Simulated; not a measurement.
# C4H11Ga at 3 levels of theory: results, times and hardware

C4H11Ga (SMILES [CH3][GaH][CH](C)C) has 16 atoms, and is taken here as neutral and with spin multiplicity 1. A run at the CCSD(T)/def2-SVP level (143 basis functions) took 28 s, on 2 threads of an Intel Xeon Platinum 8488C (Sapphire Rapids). Every run below took under a minute.

Neighbour distances: Ga–C 1.98 to 2.01 Å, C–C 1.53 to 1.54 Å, Ga–H 1.60 Å, C–H 1.11 Å. Single points, computed with an electronic-structure code. Each one ran with 2 threads of an Intel Xeon Platinum 8488C (Sapphire Rapids).
- MP2 (def2-TZVPP, 326 functions; 13 frozen orbitals): 9.9 s; energy −2082.11586 hartree, correlation energy −0.95115 hartree
- CCSD(T) (def2-SVP, 143 functions; 13 frozen orbitals): 28 s; energy −2081.63431 hartree, correlation energy −0.88770 hartree

No ratio is drawn from the two times, since the runs differ in settings.

Another geometry was used too. Neighbour distances: Ga–C 2.04 to 2.07 Å, C–C 1.53 Å, Ga–H 1.61 Å, C–H 1.09 to 1.10 Å. Single point, run with an electronic-structure code. Settings: def2-SVP (143 functions); no search from other starts. r²SCAN-D4 took 2.4 s on 2 threads of an Intel Xeon Platinum 8488C (Sapphire Rapids). Result: energy −2083.40842 hartree, HOMO–LUMO gap 4.38 eV.

The CCSD(T)/def2-SVP run was launched with `dft run input.yaml --threads 2 --pin off --max-ram 5220MiB --events-out events.jsonl --progress --plain --runs-dir runs`.

Each time is the wall time of a single run on a host shared with other jobs, which makes it rough. The times of the program are those of a development build of December 2026. Unless noted, its times include a search for a lower state from other starts. Results belong to these settings; their convergence is not shown here.
